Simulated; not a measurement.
# What MP2 and CCSD(T) cost for AlSnSiNH6

AlSnSiNH6 has 10 atoms, and is taken here as neutral and with spin multiplicity 1. A run at the CCSD(T)/def2-SVP level (106 basis functions) needed 6.3 s, on 2 threads of an Intel Xeon 6975P-C (Granite Rapids). Every run below took under ten seconds.

Neighbour distances include: Al–Sn 2.51 Å, Si–N 1.75 Å, Al–N 1.80 Å, Sn–H 1.95 Å. Single points, run with an electronic-structure code. Settings: core potential. Each run used 2 threads of an Intel Xeon 6975P-C (Granite Rapids).

| Method | Basis | Energy (hartree) | Correlation energy (hartree) | Wall time | Notes |
| --- | --- | --- | --- | --- | --- |
| MP2 | def2-TZVPP (249 functions) | −802.96041 | −0.74772 | 6.6 s | 15 frozen orbitals |
| CCSD(T) | def2-SVP (106 functions) | −802.46146 | −0.51471 | 6.3 s | 15 frozen orbitals |

No ratio is drawn from the two times, since the runs differ in settings.

The CCSD(T)/def2-SVP run was launched with `dft run input.yaml --threads 2 --pin off --max-ram 4350MiB --events-out events.jsonl --progress --plain --runs-dir runs`.

Times are wall-clock times, each measured once on a host shared with other jobs, which makes it rough. The program was a development build of December 2026, and later builds may differ in speed. Unless noted, its times include a search for a lower state from other starts. Results belong to these settings; their convergence is not shown here.
